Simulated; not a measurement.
# How long does r²SCAN take for CH5BSi?

CH5BSi (SMILES B[CH][SiH2+]) has 8 atoms, and is taken here with a charge of +1 and with spin multiplicity 2. A run at the r²SCAN-D4/def2-SVP level (71 basis functions) finished in 1.8 s, on 1 thread of an Intel Xeon 6975P-C (Granite Rapids).

Neighbour distances include: Si–C 1.83 Å, B–C 1.50 Å, Si–H 1.45 Å, C–H 1.09 Å. Single points, run with an electronic-structure code. Settings: unrestricted. Each run used 1 thread of an Intel Xeon 6975P-C (Granite Rapids).

| Method | Basis | Energy (hartree) | Wall time | Notes |
| --- | --- | --- | --- | --- |
| r²SCAN-D4 | def2-SVP (71 functions) | −354.84666 | 1.8 s | no search from other starts |
| HF | STO-3G (24 functions) | −350.01261 | 0.10 s |  |

No cost ratio is given, since the runs differ in settings.

The r²SCAN-D4/def2-SVP run was launched with `dft run input.yaml --threads 1 --pin off --max-ram 2610MiB --events-out events.jsonl --progress --plain --runs-dir runs`.

Times are wall-clock times, each measured once on a shared host, where other jobs can slow it. The program was a development build of December 2026, and later builds may differ in speed. Unless noted, its times include a search for a lower state from other starts. The results hold for the settings shown, and need not be converged.
